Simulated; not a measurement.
# How long does CCSDT(Q) take for GaGeH2?

GaGeH2 has 4 atoms, and is taken here with a charge of +1 and with spin multiplicity 1. A run at the CCSDT(Q)/cc-pVDZ level (64 basis functions) took 4.2 s, on 1 thread of an Intel Xeon Platinum 8488C (Sapphire Rapids).

Neighbour distances: Ga–Ge 2.34 Å, Ge–H 1.69 Å, Ga–H 1.58 Å. Single points, computed with an electronic-structure code. Hardware for each run: 1 thread of an Intel Xeon Platinum 8488C (Sapphire Rapids).

| Method | Basis | Energy (hartree) | Correlation energy (hartree) | Wall time | Notes |
| --- | --- | --- | --- | --- | --- |
| PBE | cc-pVDZ (64 functions) | −4002.06036 | – | 4.9 s | unrestricted |
| r²SCAN | cc-pVDZ (64 functions) | −4002.63488 | – | 8.5 s | unrestricted; also forces |
| HF | cc-pVDZ (64 functions) | −3999.41325 | – | 4.0 s | unrestricted |
| B3LYP | cc-pVDZ (64 functions) | −4002.76931 | – | 2.7 s | unrestricted |
| CAM-B3LYP | cc-pVDZ (64 functions) | −4002.90013 | – | 3.5 s | unrestricted |
| r²SCAN0 | cc-pVDZ (64 functions) | −4002.59091 | – | 7.0 s | unrestricted |
| B2PLYP | cc-pVDZ (64 functions) | −4001.83155 | – | 3.4 s | 28 frozen orbitals; unrestricted |
| RPA@PBE | cc-pVDZ (64 functions) | −3999.63229 | −0.25715 | 8.0 s | 28 frozen orbitals; unrestricted |
| FIC-NEVPT4(SD)(2,7) | STO-3G (38 functions) | −3953.63532 | – | 1.3 s | no search from other starts |
| BCCD | cc-pVDZ (64 functions) | −3999.56371 | −0.15046 | 7.5 s | 28 frozen orbitals; unrestricted |
| CCSD(T) | cc-pVDZ (64 functions) | −3999.56822 | −0.15541 | 2.6 s | 28 frozen orbitals; also forces |
| CCSDT | cc-pVDZ (64 functions) | −3999.56916 | −0.15590 | 19 s | 28 frozen orbitals; unrestricted |
| CCSDT(Q) | cc-pVDZ (64 functions) | −3999.56948 | −0.15666 | 4.2 s | 28 frozen orbitals |

No ratio to PBE/cc-pVDZ is drawn for the higher levels, because of different settings or searches for a lower state. ⟨S²⟩ of the unrestricted determinant reaches 0.18, against 0.00 for a pure spin state. CCSDT(Q)/cc-pVDZ lies 1.26 millihartree below CCSD(T)/cc-pVDZ. The T1 diagnostic reaches 0.079, so coupled cluster is less dependable here than usual.

The CCSDT(Q)/cc-pVDZ run was launched with `dft run in.yaml --threads 1 --pin off --events-out ev --progress --plain --max-ram 2393MiB`.

Each time is the wall time of a single run on a host shared with other jobs, which makes it rough. The program was a development build of December 2026, and later builds may differ in speed. Unless noted, its times include a search for a lower state from other starts. The results hold for the settings shown, and need not be converged.
